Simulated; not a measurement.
C3H4Li at 2 levels of theory: results, times and hardware

C3H4Li has 8 atoms, and is taken here as neutral and with spin multiplicity 2. A run at the r²SCAN-D4/def2-SVP level (71 basis functions) needed 8.4 s, on 1 thread of an Intel Xeon at 2.5 GHz (Skylake/Cascade Lake). Every run below took under ten seconds.

Neighbour distances: C–C 1.34 to 1.57 Å, Li–C 1.90 to 2.09 Å, C–H 1.07 to 1.09 Å. No bond of normal length joins C3H2Li, H and H, which come within 0.81 Å. Single points, run with an electronic-structure code. Settings: unrestricted. Each run used 1 thread of an Intel Xeon at 2.5 GHz (Skylake/Cascade Lake).

Method     Basis                    Energy (hartree)  Wall time  Notes
r²SCAN-D4  def2-SVP (71 functions)  −123.87359        8.4 s      no search from other starts
HF         STO-3G (24 functions)    −121.61889        1.1 s

No cost ratio is given, since the runs differ in settings. ⟨S²⟩ of the unrestricted determinant reaches 0.91, against 0.75 for a pure spin state.

The r²SCAN-D4/def2-SVP run was launched with:
    dft run input.yaml --threads 1 --pin off --max-ram 2610MiB --events-out events.jsonl --progress --plain --runs-dir runs

Times are wall-clock times, each measured once on a host shared with other jobs, which makes it rough. The times of the program are those of a development build of December 2026. Unless noted, its times include a search for a lower state from other starts. Results belong to these settings; their convergence is not shown here.
